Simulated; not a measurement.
# GeNHOClF: results and run times by method

GeNHOClF (SMILES [O-][NH+]=[Ge]([F])[Cl]) has 6 atoms, and is taken here as neutral and with spin multiplicity 3, which need not be its ground state. A run at the CCSD(T)/def2-SVP level (97 basis functions) finished in 68 s, on 1 thread of an Intel Xeon Platinum 8259CL (Cascade Lake). Every run below took under five minutes.

Neighbour distances include: Ge–Cl 2.20 Å, Ge–F 1.75 Å, Ge–N 2.02 Å, N–O 1.24 Å. Single points, computed with an electronic-structure code. Settings: unrestricted. Each one ran with 1 thread of an Intel Xeon Platinum 8259CL (Cascade Lake).
- MP2 (def2-TZVPP, 197 functions; 17 frozen orbitals): 32 s; energy −2765.36638 hartree, correlation energy −1.07512 hartree
- CCSD(T) (def2-SVP, 97 functions; 17 frozen orbitals): 68 s; energy −2764.47126 hartree, correlation energy −0.89654 hartree

No ratio is drawn from the two times, since the runs differ in settings.

The CCSD(T)/def2-SVP run was launched with `dft run input.yaml --threads 1 --pin off --max-ram 2610MiB --events-out events.jsonl --progress --plain --runs-dir runs`.

Each time is the wall time of a single run on a shared host, where other jobs can slow it. The program was a development build of December 2026, and later builds may differ in speed. Unless noted, its times include a search for a lower state from other starts. Results belong to these settings; their convergence is not shown here.
